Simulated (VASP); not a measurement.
# How long does HSE06 take for InPCl2?

The system is a slab of composition InPCl2. A run at the HSE06-D3(BJ) level (4 atoms, 6×6×1 k mesh) finished in 45 min in VASP, with 1 MPI rank on an Intel Xeon (Emerald Rapids).

Cell: 4 atoms, edges of 4.254, 4.254 and 34.520 Å, angles of 90°, 90° and 120°. Single points with forces and stress, run with VASP 6.6.1. Settings: no spin polarisation.
- PBE-D3(BJ) (plane waves to 520 eV with PAW (Cl, In_d, P); 9×9×1 mesh): 4.0 min with 1 MPI rank on an AMD EPYC 9R45 (Zen 5); gap 1.25 eV, largest force 0.097 eV/Å
- r²SCAN (plane waves to 440 eV with PAW (Cl, In_d, P); 9×9×1 mesh): 13 min with 1 MPI rank on an AMD EPYC (Zen 5); gap 1.62 eV, largest force 0.264 eV/Å
- HSE06-D3(BJ) (plane waves to 400 eV with PAW (Cl, In_d, P); 6×6×1 mesh; also fields on a grid): 45 min with 1 MPI rank on an Intel Xeon (Emerald Rapids); gap 2.13 eV, largest force 0.482 eV/Å

No ratio to PBE-D3(BJ) is drawn for r²SCAN or HSE06-D3(BJ), since the runs differ in hardware and settings. The times of r²SCAN and HSE06-D3(BJ) include a first step with PBE, which took 2.6 min and 86 s.

Each step of the HSE06-D3(BJ) run was launched with `mpirun -np 1 vasp_std > vasp.out`.

Times are wall-clock times, each measured once on a host shared with other jobs, which makes it rough. Gaps lie between the cell's highest filled and lowest empty level on the k mesh. The results hold for the settings shown, and need not be converged.
